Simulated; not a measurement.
# How long does r²SCAN take for Si2NH5F?

Si2NH5F (SMILES F[Si][NH2+][SiH3]) has 9 atoms, and is taken here with a charge of +1 and with spin multiplicity 1. A run at the r²SCAN-D4/def2-SVP level (89 basis functions) took 2.5 s, on 1 thread of an Intel Xeon Platinum 8259CL (Cascade Lake).

Neighbour distances: Si–F 1.61 Å, Si–N 1.88 to 1.90 Å, Si–H 1.46 Å, N–H 1.03 Å. Single points, computed with an electronic-structure code. Each one ran with 1 thread of an Intel Xeon Platinum 8259CL (Cascade Lake).
- r²SCAN-D4 (def2-SVP, 89 functions; no search from other starts): 2.5 s; energy −735.93794 hartree, HOMO–LUMO gap 3.94 eV
- HF (STO-3G, 33 functions): 0.30 s; energy −725.80754 hartree

No cost ratio is given, since the runs differ in settings.

The r²SCAN-D4/def2-SVP run was launched with `dft run input.yaml --threads 1 --pin off --max-ram 2610MiB --events-out events.jsonl --progress --plain --runs-dir runs`.

Times are wall-clock times, each measured once on a shared host, where other jobs can slow it. The times of the program are those of a development build of December 2026. Unless noted, its times include a search for a lower state from other starts. The results hold for the settings shown, and need not be converged.
